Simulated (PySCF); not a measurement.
What TPSS and PBE0 cost for C2H7AlBBr

C2H7AlBBr has 12 atoms, and is taken here as neutral and with spin multiplicity 1. A run at the PBE0/def2-SVP level (127 basis functions) needed 76 s in PySCF, on 1 thread of an Arm Neoverse V2.

Neighbour distances include: Al–Br 2.61 Å, B–Br 1.96 Å, Al–C 1.98 to 2.10 Å, Al–B 2.55 Å. Single points with forces, computed with PySCF 2.14.0. Each one ran with 1 thread of an Arm Neoverse V2.

Method  Basis                     Energy (hartree)  HOMO–LUMO gap (eV)  Dipole (D)  Wall time  Notes
TPSS    3-21G (76 functions)      −2907.52289       4.75                1.25        57 s
HF      3-21G (76 functions)      −2904.58833       12.52               1.27        3.9 s
B3LYP   3-21G (76 functions)      −2907.64722       6.13                1.21        31 s
B3LYP   6-31G* (113 functions)    −2921.63596       6.03                1.24        68 s       Cartesian functions
PBE0    def2-SVP (127 functions)  −2920.88733       6.40                1.16        76 s

With matching settings and hardware, B3LYP/3-21G took about 0.55 times as long as TPSS/3-21G. A ratio under one can come from fewer iterations or a quieter host. No ratio to TPSS/3-21G is drawn for B3LYP/6-31G* or PBE0/def2-SVP, since the runs differ in settings.

The PBE0/def2-SVP run was launched with:
    OMP_NUM_THREADS=1 python run.py

Each time is the wall time of a single run on a host shared with other jobs, which makes it rough. Results belong to these settings; their convergence is not shown here.
